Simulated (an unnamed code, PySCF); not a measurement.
# The cost of calculations on C2H11BNP

C2H11BNP (SMILES CC[NH2+][BH2-]P) has 16 atoms, and is taken here as neutral and with spin multiplicity 1.

Neighbour distances include: B–P 1.96 Å, C–N 1.47 Å, C–C 1.52 Å, B–N 1.64 Å. Single points with forces, run with PySCF 2.14.0. Hardware for each run: 1 thread of an Intel Xeon at 2.5 GHz (Skylake/Cascade Lake).

| Method | Basis | Energy (hartree) | Correlation energy (hartree) | HOMO–LUMO gap (eV) | Dipole (D) | Wall time | Notes |
| --- | --- | --- | --- | --- | --- | --- | --- |
| SVWN5 | pcseg-1 (129 functions) | −500.95426 | – | 4.47 | 6.81 | 1.8 min |  |
| HF | def2-SVP (129 functions) | −501.78816 | – | 12.35 | 6.89 | 48 s |  |
| B3LYP | 6-31G* (101 functions) | −503.79558 | – | 6.68 | 6.87 | 1.8 min | Cartesian functions |
| PBE0 | def2-SVP (129 functions) | −503.23718 | – | 6.77 | 6.73 | 2.1 min |  |
| MP2 | cc-pVDZ (129 functions) | −502.72198 | −0.70237 | – | – | 2.2 min | 9 frozen orbitals |

On like hardware and at like settings, PBE0/def2-SVP took about 2.6 times as long as HF/def2-SVP. No ratio to HF/def2-SVP is drawn for B3LYP/6-31G* or MP2/cc-pVDZ, since the runs differ in settings.

Another geometry was used too. Neighbour distances include: B–P 1.96 Å, C–N 1.47 Å, C–C 1.51 Å, B–N 1.63 Å. Single points, run with the unnamed code. Each run used 2 threads of an Arm Neoverse V1.

| Method | Basis | Energy (hartree) | Correlation energy (hartree) | Notes |
| --- | --- | --- | --- | --- |
| MP2 | def2-TZVPP (320 functions) | −502.95029 | −0.86508 | 9 frozen orbitals |
| CCSD(T) | def2-SVP (129 functions) | −502.59158 | −0.80081 | 9 frozen orbitals |

The CCSD(T)/def2-SVP run was launched with `dft run input.yaml --threads 2 --pin off --max-ram 4350MiB --events-out events.jsonl --progress --plain --runs-dir runs`.

Times are wall-clock times, each measured once on a shared host, where other jobs can slow it. Results belong to these settings; their convergence is not shown here.
